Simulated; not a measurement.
# What PBE and r²SCAN cost for CeNi2As2

The system is a crystal of composition CeNi2As2. A run at the r²SCAN+U level (5 atoms, 7×7×7 k mesh) finished in 4.5 min, on 2 threads of an Arm Neoverse V1.

Cell: 5 atoms, space group I4/mmm, edges of 5.790 Å, angles of 139.4°, 139.4° and 58.7°, 16.26 Å³ per atom. Single points with forces, stress and fields on a grid, run with an electronic-structure code. Settings: no spin polarisation.
- PBE (plane waves to 420 eV with PAW; 9×9×9 mesh): 18 s on 2 threads of an Arm Neoverse V1; no gap, pressure 4.8 GPa, largest force 0.483 eV/Å
- PBEsol (plane waves to 420 eV with PAW; 9×9×9 mesh): 24 s on 1 thread of an Intel Xeon at 2.3 GHz; no gap, pressure −1.2 GPa, largest force 0.287 eV/Å
- r²SCAN+U (plane waves to 500 eV with PAW; 7×7×7 mesh; U = 6 eV on Ce, 3 eV on Ni): 4.5 min on 2 threads of an Arm Neoverse V1; no gap, pressure 3.4 GPa, largest force 0.198 eV/Å

No ratio to PBE is drawn for r²SCAN+U, since the runs differ in settings.

The r²SCAN+U run was launched with `dft run input.yaml --threads 2 --pin off --max-ram 5632MiB --backend cpu --events-out ev --progress --plain --runs-dir out`.

Each time is the wall time of a single run on a host shared with other jobs, which makes it rough. The program was a development build of December 2026, and later builds may differ in speed. Some runs may not have reached the lowest state. The results hold for the settings shown, and need not be converged.
